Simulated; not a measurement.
# How long does r²SCAN take for Ag4SbCl?

The system is a crystal of composition Ag4SbCl. A run at the r²SCAN level (6 atoms, 8×8×6 k mesh) needed 2.0 min, on 1 thread of an Intel Xeon Platinum 8259CL (Cascade Lake).

Cell: 6 atoms, space group C2, edges of 5.288, 5.288 and 5.921 Å, angles of 102.3°, 102.3° and 119.3°, 21.84 Å³ per atom. Single points with forces and stress, run with an electronic-structure code. Settings: an 8×8×6 k mesh; no spin polarisation. Each run used 1 thread of an Intel Xeon Platinum 8259CL (Cascade Lake).
- PBE (plane waves to 420 eV with PAW; also bands on a path, DOS, Bader charges, populations and fields on a grid): 5.3 min; no gap, pressure 0.0 GPa, largest force 0.008 eV/Å
- r²SCAN (plane waves to 500 eV with PAW): 2.0 min; no gap, pressure −1.7 GPa, largest force 0.074 eV/Å

No ratio is drawn from the two times, since the runs differ in settings.

The r²SCAN run was launched with `dft run input.yaml --threads 1 --pin off --max-ram 2560MiB --backend cpu --events-out ev --progress --plain --runs-dir out`.

Each time is the wall time of a single run on a shared host, where other jobs can slow it. The times of the program are those of a development build of December 2026. Results belong to these settings; their convergence is not shown here.
